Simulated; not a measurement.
# Timings for CH3FOS2: r²SCAN and PBE0

CH3FOS2 (SMILES OC(F)SS) has 8 atoms, and is taken here as neutral and with spin multiplicity 3, which need not be its ground state. A run at the PBE0/def2-TZVPD level (236 basis functions) took 35 s, on 1 thread of an Arm Neoverse V2.

Neighbour distances include: S–S 2.08 Å, C–S 1.89 Å, C–F 1.39 Å, C–O 1.35 Å. Single point, computed with an electronic-structure code. Settings: def2-TZVPD (236 functions); unrestricted. PBE0 took 35 s on 1 thread of an Arm Neoverse V2. Result: energy −1010.85135 hartree.

Another geometry was used too. Neighbour distances include: S–S 2.04 Å, C–S 1.86 Å, C–F 1.38 Å, C–O 1.34 Å. Single point, run with an electronic-structure code. Settings: def2-SVP (93 functions); unrestricted; no search from other starts. r²SCAN-D4 took 6.6 s on 1 thread of an Arm Neoverse V2. Result: energy −1010.63169 hartree.

The PBE0/def2-TZVPD run was launched with `dft run input.yaml --threads 1 --pin off --max-ram 2610MiB --events-out events.jsonl --progress --plain --runs-dir runs`.

Each time is the wall time of a single run on a host shared with other jobs, which makes it rough. The times of the program are those of a development build of December 2026. Unless noted, its times include a search for a lower state from other starts. The results hold for the settings shown, and need not be converged.
